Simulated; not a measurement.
# B2O3 at 5 levels of theory: results, times and hardware

The system is a periodic cell of composition B2O3. A run at the B3LYP level (45 atoms, 1×1×1 shifted k mesh) took 18 s, on 8 threads of an Arm Neoverse V2. Every run below took under a minute.

Cell: 45 atoms, space group P3_121, edges of 7.531, 7.531 and 8.366 Å, angles of 90°, 90° and 120°, 9.13 Å³ per atom. Single points with forces, computed with an electronic-structure code. Settings: a 1×1×1 shifted k mesh; no spin polarisation.

| Method | Basis | Gap (eV) | Pressure (GPa) | Largest force (eV/Å) | Wall time | Hardware | Notes |
| --- | --- | --- | --- | --- | --- | --- | --- |
| LDA | PAW (an earlier set), 420 eV | 6.52 | −5.5 | 0.310 | 1.3 s | 8 threads, Arm Neoverse V2 | also stress |
| r²SCAN | PAW (an earlier set), 500 eV | 7.62 | −1.9 | 0.209 | 2.5 s | 8 threads, Arm Neoverse V2 | also stress |
| B3LYP | PAW (an earlier set), 420 eV | 9.02 | – | 0.353 | 18 s | 8 threads, Arm Neoverse V2 |  |
| HSE06 | PAW (an earlier set), 420 eV | 8.74 | −2.3 | 0.338 | 24 s | 8 threads, Arm Neoverse V2 | also stress |
| HSE06 | PAW (an earlier set), 420 eV | 8.74 | −2.3 | 0.338 | 12 s | 1 × NVIDIA H100 + 2 threads, AMD EPYC 7R13 (Zen 3) | also stress |
| PBE0 | PAW (an earlier set), 420 eV | 9.53 | – | 0.334 | 18 s | 8 threads, Arm Neoverse V2 |  |

At the same numerical settings on the same kind of machine, HSE06 (CPU) took about 18 times as long as LDA. No ratio to LDA is drawn for the other higher levels, since the runs differ in hardware or settings. The gap is 2.50 eV wider with B3LYP than with LDA.

The B3LYP run was launched with `dft run input.yaml --threads 8 --pin off --max-ram 19783MiB --backend cpu --events-out ev --progress --plain --runs-dir out`.

Times are wall-clock times, each measured once on a shared host, where other jobs can slow it. Other jobs may have used the GPU too. The times of the program are those of a development build of December 2026. Gaps are read on the k mesh, which can miss the band edges. The 1×1×1 mesh is coarse, and a denser one would cost more. The results hold for the settings shown, and need not be converged.
